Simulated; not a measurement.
# What PBE and CCSD(T) cost for C2H4Si2

C2H4Si2 has 8 atoms, and is taken here as neutral and with spin multiplicity 1. A run at the CCSD(T)/def2-TZVPP level (202 basis functions) took 50 s, on 2 threads of an Arm Neoverse V2. Every run below took under a minute.

Neighbour distances: Si–Si 2.66 Å, Si–C 1.70 to 1.98 Å, C–H 1.08 to 1.09 Å. Single points, run with an electronic-structure code. Settings: def2-TZVPP (202 functions). Hardware for each run: 2 threads of an Arm Neoverse V2.

| Method | Energy (hartree) | Correlation energy (hartree) | HOMO–LUMO gap (eV) | Wall time | Notes |
| --- | --- | --- | --- | --- | --- |
| PBE-D4 | −657.15794 | – | – | 2.1 s |  |
| r²SCAN-D4 | −657.44447 | – | – | 4.8 s |  |
| B3LYP-D4 | −657.60538 | – | – | 2.9 s |  |
| PBE0-D4 | −657.21329 | – | 3.85 | 3.1 s |  |
| ωB97M-V | −657.47664 | – | – | 9.5 s |  |
| CCSD(T) | −656.47842 | −0.61651 | – | 50 s | 12 frozen orbitals |

With matching settings and hardware, r²SCAN-D4 took about 2.3 times as long as PBE-D4, ωB97M-V about 4.5 times and CCSD(T) about 24 times.

The CCSD(T) run was launched with `dft run in.yaml --threads 2 --pin off --events-out ev --progress --plain --max-ram 4352MiB`.

Each time is the wall time of a single run on a shared host, where other jobs can slow it. The program was a development build of December 2026, and later builds may differ in speed. Unless noted, its times include a search for a lower state from other starts. The results hold for the settings shown, and need not be converged.
